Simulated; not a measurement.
Sr3AlAs3: results and run times by method

The system is a periodic cell of composition Sr3AlAs3. A run at the r²SCAN level (28 atoms, 5×5×3 k mesh) needed 1.8 min, on 4 threads of an Intel Xeon Platinum 8375C (Ice Lake). Every run below took under five minutes.

Starting cell: 28 atoms, space group Cmce, edges of 10.122, 10.122 and 12.687 Å, angles of 90°, 90° and 37.8°, 28.48 Å³ per atom. Relaxation of the atoms, computed with an electronic-structure code. Further output: populations and field gradients. Settings: plane waves to 420 eV with PAW; a 5×5×3 k mesh; no spin polarisation. PBE took 89 s on 4 threads of an Intel Xeon Platinum 8375C (Ice Lake). Result: gap 0.96 eV.

Cell: 28 atoms, space group Cmce, edges of 10.122, 10.122 and 12.687 Å, angles of 90°, 90° and 37.8°, 28.48 Å³ per atom. Single point with forces, stress, populations, fields on a grid and field gradients, run with an electronic-structure code. Settings: plane waves to 500 eV with PAW; a 5×5×3 k mesh; no spin polarisation. r²SCAN took 1.8 min on 4 threads of an Intel Xeon Platinum 8375C (Ice Lake). Result: gap 1.28 eV, pressure 0.4 GPa, largest force 0.181 eV/Å.

The r²SCAN run was launched with:
    dft run input.yaml --threads 4 --pin off --max-ram 8192MiB --backend cpu --events-out ev --progress --plain --runs-dir out

Times are wall-clock times, each measured once on a shared host, where other jobs can slow it. The program was a development build of December 2026, and later builds may differ in speed. Gaps are read on the k mesh, which can miss the band edges. Results belong to these settings; their convergence is not shown here.
